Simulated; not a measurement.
# CH6BBrSi: results and run times by method

CH6BBrSi (SMILES BC[SiH2]Br) has 10 atoms, and is taken here as neutral and with spin multiplicity 1. A run at the CCSD(T)/def2-SVP level (108 basis functions) took 18 s, on 2 threads of an Intel Xeon at 2.5 GHz (Skylake/Cascade Lake).

Neighbour distances include: Si–Br 2.25 Å, Si–C 1.89 Å, B–C 1.55 Å, Si–H 1.49 Å. Single points, computed with an electronic-structure code. Hardware for each run: 2 threads of an Intel Xeon at 2.5 GHz (Skylake/Cascade Lake).
- PBE0 (def2-TZVPD, 228 functions; also forces): 22 s; energy −2929.76810 hartree, HOMO–LUMO gap 6.77 eV, dipole 2.03 D
- MP2 (def2-TZVPP, 236 functions; 16 frozen orbitals): 15 s; energy −2928.14800 hartree, correlation energy −0.67586 hartree
- CCSD(T) (def2-SVP, 108 functions; 16 frozen orbitals): 18 s; energy −2927.59918 hartree, correlation energy −0.61833 hartree

No ratio to PBE0/def2-TZVPD is drawn for MP2/def2-TZVPP or CCSD(T)/def2-SVP, since the runs differ in settings.

Another geometry was used too. Neighbour distances include: Si–Br 2.22 Å, Si–C 1.90 Å, B–C 1.55 Å, Si–H 1.46 Å. Single point, run with an electronic-structure code. Settings: def2-SVP (108 functions); no search from other starts. r²SCAN-D4 took 9.7 s on 2 threads of an Intel Xeon at 2.5 GHz (Skylake/Cascade Lake). Result: energy −2929.70826 hartree.

A busy host probably lengthened the run of r²SCAN-D4.

The CCSD(T)/def2-SVP run was launched with `dft run input.yaml --threads 2 --pin off --max-ram 4350MiB --events-out events.jsonl --progress --plain --runs-dir runs`.

Each time is the wall time of a single run on a shared host, where other jobs can slow it. The program was a development build of December 2026, and later builds may differ in speed. Unless noted, its times include a search for a lower state from other starts. Results belong to these settings; their convergence is not shown here.
